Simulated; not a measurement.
# C2H7BrO2Si2: results and run times by method

C2H7BrO2Si2 (SMILES C=CO[SiH](Br)O[SiH3]) has 14 atoms, and is taken here as neutral and with spin multiplicity 1. A run at the CCSD(T)/def2-SVP level (159 basis functions) took 53 s, on 4 threads of an Arm Neoverse V1. Every run below took under a minute.

Neighbour distances include: Si–Br 2.24 Å, Si–O 1.63 to 1.67 Å, C–O 1.36 Å, C–C 1.33 Å. Single points, run with an electronic-structure code. Each one ran with 4 threads of an Arm Neoverse V1.
- MP2 (def2-TZVPP, 354 functions; 23 frozen orbitals): 13 s; energy −3381.41552 hartree, correlation energy −1.30051 hartree
- CCSD(T) (def2-SVP, 159 functions; 23 frozen orbitals): 53 s; energy −3380.43620 hartree, correlation energy −1.13271 hartree

No cost ratio is given, since the runs differ in settings.

Another geometry was used too. Neighbour distances include: Si–Br 2.19 Å, Si–O 1.60 to 1.63 Å, C–O 1.35 Å, C–C 1.32 Å. Single point, run with an electronic-structure code. Settings: def2-SVP (159 functions); no search from other starts. r²SCAN-D4 took 2.7 s on 4 threads of an Arm Neoverse V1. Result: energy −3383.29678 hartree.

The CCSD(T)/def2-SVP run was launched with `dft run input.yaml --threads 4 --pin off --max-ram 7830MiB --events-out events.jsonl --progress --plain --runs-dir runs`.

Each time is the wall time of a single run on a shared host, where other jobs can slow it. The program was a development build of December 2026, and later builds may differ in speed. Unless noted, its times include a search for a lower state from other starts. Results belong to these settings; their convergence is not shown here.
